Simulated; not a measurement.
# The cost of calculations on LiSi15O32

The system is a supercell of composition LiSi15O32 with a charge of −2 per cell. A run at the r²SCAN level (48 atoms, 1×1×1 k mesh) took 16 s, on 8 threads of an Arm Neoverse V2.

Cell: 48 atoms, edges of 10.098 Å, angles of 119.6°, 119.6° and 90.7°, 15.27 Å³ per atom. Single points with forces, computed with an electronic-structure code. Settings: a 1×1×1 k mesh; spin-polarised; total moment held. Each run used 8 threads of an Arm Neoverse V2.
- PBE (plane waves to 420 eV with PAW (an earlier set); started from an earlier run): 3.8 s; gap 0.11 eV, largest force 0.017 eV/Å, net moment 1.00 μB
- r²SCAN (plane waves to 500 eV with PAW (an earlier set)): 16 s; gap 0.14 eV, largest force 0.508 eV/Å, net moment 1.00 μB

No cost ratio is given, since the runs differ in settings.

The r²SCAN run was launched with `dft run input.yaml --threads 8 --pin off --max-ram 18841MiB --backend cpu --events-out ev --progress --plain --runs-dir out`.

Each time is the wall time of a single run on a shared host, where other jobs can slow it. The times of the program are those of a development build of December 2026. With spin, its times can include a search for a lower state. Gaps lie between the cell's highest filled and lowest empty level on the k mesh. The 1×1×1 mesh is coarse, and a denser one would cost more. Results belong to these settings; their convergence is not shown here.
